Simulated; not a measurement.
Timings for Cd8In16S31: PBEsol and HSE06

The system is a supercell of composition Cd8In16S31 with a charge of +2 per cell. A run at the HSE06 level (55 atoms, 1×1×1 shifted k mesh) took 18 s, on one NVIDIA GB200 GPU and 8 threads of an Arm Neoverse V2. Every run below took under a minute.

Cell: 55 atoms, edges of 10.849 Å, angles of 90°, 23.22 Å³ per atom. Single point with forces, populations and analysis of states, computed with an electronic-structure code. Settings: plane waves to 420 eV with PAW; a 1×1×1 shifted k mesh; no spin polarisation; symmetry off. HSE06 took 18 s on one NVIDIA GB200 GPU and 8 threads of an Arm Neoverse V2. Result: gap 3.18 eV, largest force 0.166 eV/Å.

Starting cell: 55 atoms, edges of 10.849 Å, angles of 90°, 23.22 Å³ per atom. Its atoms' positions may differ from those above. Relaxation of the atoms, computed with an electronic-structure code. Further output: populations. Settings: plane waves to 420 eV with PAW; a 1×1×1 shifted k mesh; no spin polarisation; symmetry off. PBEsol took 5.4 s on one NVIDIA GB200 GPU and 8 threads of an Arm Neoverse V2. Result: gap 2.12 eV.

The HSE06 run was launched with:
    dft run in.yaml --threads 8 --pin off --max-ram 118750MiB --runs-dir r --events-out ev --progress --plain --backend cuda --devices 0, --max-vram 170GiB

Times are wall-clock times, each measured once on a shared host, where other jobs can slow it. Other jobs may have used the GPU too. The program was a development build of December 2026, and later builds may differ in speed. Gaps lie between the cell's highest filled and lowest empty level on the k mesh. Results belong to these settings; their convergence is not shown here.
